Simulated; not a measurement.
# Timings for Be3: PBE, CCSD(T) and more

Be3 has 3 atoms, and is taken here with a charge of +1 and with spin multiplicity 4, which need not be its ground state. A run at the CCSD(T)/def2-TZVPP level (57 basis functions) took 1.1 s, on 4 threads of an Arm Neoverse V1, building on an earlier run. Every run below took under ten seconds.

Neighbour distances: Be–Be 2.02 Å. Single points, run with an electronic-structure code. Settings: unrestricted; no search from other starts; started from an earlier run. Each run used 4 threads of an Arm Neoverse V1.

| Method | Basis | Energy (hartree) | Correlation energy (hartree) | Wall time | Notes |
| --- | --- | --- | --- | --- | --- |
| LDA | def2-TZVP (57 functions) | −43.14392 | – | 0.76 s |  |
| PBE | def2-TZVP (57 functions) | −43.68308 | – | 0.46 s |  |
| r²SCAN | def2-TZVP (57 functions) | −43.75504 | – | 1.0 s |  |
| HF | def2-TZVP (57 functions) | −43.50143 | – | 0.20 s |  |
| BHLYP | def2-TZVP (57 functions) | −43.75275 | – | 0.51 s |  |
| r²SCAN0 | def2-TZVP (57 functions) | −43.75168 | – | 0.96 s |  |
| ωB97X-V | def2-TZVP (57 functions) | −43.74534 | – | 1.8 s |  |
| MP2 | def2-TZVP (57 functions) | −43.64253 | −0.14109 | 0.25 s | no frozen orbitals |
| RPA@PBE | def2-TZVP (57 functions) | −43.82750 | −0.34183 | 0.65 s | no frozen orbitals |
| CCSD(T) | def2-TZVPP (57 functions) | −43.67761 | −0.17618 | 1.1 s | no frozen orbitals |

No ratio to PBE/def2-TZVP is drawn for the higher levels, because of different settings or a start from an earlier run.

The CCSD(T)/def2-TZVPP run was launched with `dft run in.yaml --threads 4 --pin off --events-out ev --progress --plain --max-ram 3916MiB`.

Times are wall-clock times, each measured once on a shared host, where other jobs can slow it. The program was a development build of December 2026, and later builds may differ in speed. Results belong to these settings; their convergence is not shown here.
